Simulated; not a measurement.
Timings for B2: PBE, full CI and more

B2 has 2 atoms, and is taken here with a charge of +1 and with spin multiplicity 4, which need not be its ground state. A run at the full CI/cc-pVTZ level (60 basis functions) finished in 2.5 min, on 1 thread of an AMD EPYC 9R45 (Zen 5). Every run below took under five minutes.

Neighbour distances: B–B 1.63 Å. The geometry need not be a minimum. Single points, run with an electronic-structure code.

Method         Basis                      Energy (hartree)  Correlation energy (hartree)  Wall time  Hardware                                            Notes
PBE            cc-pVQZ (110 functions)    −48.98385         –                             10 s       1 × NVIDIA H100 + 2 threads, AMD EPYC 7R13 (Zen 3)  unrestricted
revPBE         cc-pVQZ (110 functions)    −49.06381         –                             17 s       1 × NVIDIA H100 + 2 threads, AMD EPYC 7R13 (Zen 3)  unrestricted
r²SCAN         cc-pVQZ (110 functions)    −49.04595         –                             16 s       1 × NVIDIA H100 + 2 threads, AMD EPYC 7R13 (Zen 3)  unrestricted
HF             cc-pVQZ (110 functions)    −48.84461         –                             1.2 s      1 thread, AMD EPYC 7R13 (Zen 3)                     unrestricted
B3LYP          cc-pVQZ (110 functions)    −49.07498         –                             13 s       1 × NVIDIA H100 + 2 threads, AMD EPYC 7R13 (Zen 3)  unrestricted
PBE0           cc-pVQZ (110 functions)    −48.99831         –                             10 s       1 × NVIDIA H100 + 2 threads, AMD EPYC 7R13 (Zen 3)  unrestricted
ωB97M-V        cc-pVQZ (110 functions)    −49.04543         –                             21 s       1 × NVIDIA H100 + 2 threads, AMD EPYC 7R13 (Zen 3)  unrestricted
B2PLYP         cc-pVQZ (110 functions)    −49.02181         –                             13 s       1 × NVIDIA H100 + 2 threads, AMD EPYC 7R13 (Zen 3)  2 frozen orbitals; unrestricted
MP2            6-31G (18 functions)       −48.85683         −0.03515                      0.18 s     1 thread, Arm Neoverse V1                           2 frozen orbitals; unrestricted; also forces
RPA@PBE        cc-pVQZ (110 functions)    −49.03764         −0.21147                      27 s       1 × NVIDIA H100 + 2 threads, AMD EPYC 7R13 (Zen 3)  2 frozen orbitals; unrestricted
MRCISD+Q(5,5)  def2-mTZVP (38 functions)  −48.92851         –                             0.27 s     1 thread, AMD EPYC 9R45 (Zen 5)                     frozen core; restricted open-shell; no search from other starts; scalar-relativistic
CCSD(T)        cc-pVQZ (110 functions)    −48.93731         −0.09270                      9.5 s      1 × NVIDIA H100 + 2 threads, AMD EPYC 7R13 (Zen 3)  2 frozen orbitals; unrestricted
CCSDT(Q)       cc-pVQZ (110 functions)    −48.93824         −0.09363                      13 s       1 × NVIDIA H100 + 2 threads, AMD EPYC 7R13 (Zen 3)  2 frozen orbitals; unrestricted
full CI        cc-pVTZ (60 functions)     −48.93133         –                             2.5 min    1 thread, AMD EPYC 9R45 (Zen 5)                     2 frozen orbitals; restricted open-shell

No ratio to PBE/cc-pVQZ is drawn for the higher levels, because of different hardware or settings or searches for a lower state. CCSDT(Q)/cc-pVQZ lies 0.93 millihartree below CCSD(T)/cc-pVQZ.

The full CI/cc-pVTZ run was launched with:
    dft run in.yaml --threads 1 --pin off --events-out ev --progress --plain --max-ram 2393MiB

Each time is the wall time of a single run on a host shared with other jobs, which makes it rough. Other jobs may have used the GPU too. The times of the program are those of a development build of December 2026. Unless noted, its times include a search for a lower state from other starts. Results belong to these settings; their convergence is not shown here.
